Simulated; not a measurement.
# Timings for Sn2H4O6: PBE, PBE0 and more

Sn2H4O6 has 12 atoms, and is taken here with a charge of −1 and with spin multiplicity 2. A run at the PBE0-D4/def2-TZVPD level (388 basis functions) needed 3.1 min, on 4 threads of an Arm Neoverse V2. Every run below took under five minutes.

Neighbour distances: Sn–O 1.99 to 2.39 Å, O–O 1.46 to 1.47 Å, O–H 0.97 to 1.01 Å. Single points, run with an electronic-structure code. Settings: def2-TZVPD (388 functions); unrestricted; no search from other starts; core potential. Hardware for each run: 4 threads of an Arm Neoverse V2.

| Method | Energy (hartree) | Wall time | Notes |
| --- | --- | --- | --- |
| PBE-D4 | −882.12758 | 17 s | started from an earlier run |
| LC-ωPBE | −882.31695 | 55 s | started from an earlier run |
| PBE0-D4 | −882.08701 | 3.1 min |  |

No ratio to PBE-D4 is drawn for LC-ωPBE or PBE0-D4, because of different settings or a start from an earlier run. The highest filled level lies above zero in at least one run, where the extra charge is then held only by the finite basis.

The PBE0-D4 run was launched with `dft run in.yaml --threads 4 --pin off --events-out ev --progress --plain --max-ram 8704MiB`.

Times are wall-clock times, each measured once on a shared host, where other jobs can slow it. The times of the program are those of a development build of December 2026. The results hold for the settings shown, and need not be converged.
